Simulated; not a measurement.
# What PBE and r²SCAN cost for Rb2KCrF6

The system is a crystal of composition Rb2KCrF6. A relaxation of cell and atoms at the r²SCAN level (10 atoms, 4×4×4 k mesh) took 2.1 min, on 1 thread of an Arm Neoverse V1.

Starting cell: 10 atoms, space group Fm-3m, edges of 6.235 Å, angles of 60°, 17.14 Å³ per atom. Relaxations of cell and atoms, run with an electronic-structure code. Further output: populations. Settings: spin-polarised.
- PBE (plane waves to 420 eV with PAW; 6×6×6 mesh; also fields on a grid): 2.6 min on 2 threads of an AMD EPYC (Zen 3); relaxed volume 18.04 Å³/atom, gap 2.47 eV, net moment 3.00 μB
- r²SCAN (plane waves to 500 eV with PAW; 4×4×4 mesh): 2.1 min on 1 thread of an Arm Neoverse V1; relaxed volume 17.11 Å³/atom, gap 3.74 eV, net moment 3.00 μB

No cost ratio is given, since the runs differ in hardware and settings.

The r²SCAN run was launched with `dft run input.yaml --threads 1 --pin off --max-ram 2560MiB --backend cpu --events-out ev --progress --plain --runs-dir out`.

Each time is the wall time of a single run on a shared host, where other jobs can slow it. The program was a development build of December 2026, and later builds may differ in speed. With spin, its times can include a search for a lower state. Gaps are read on the k mesh, which can miss the band edges. Some runs may not have reached the lowest state. Results belong to these settings; their convergence is not shown here.
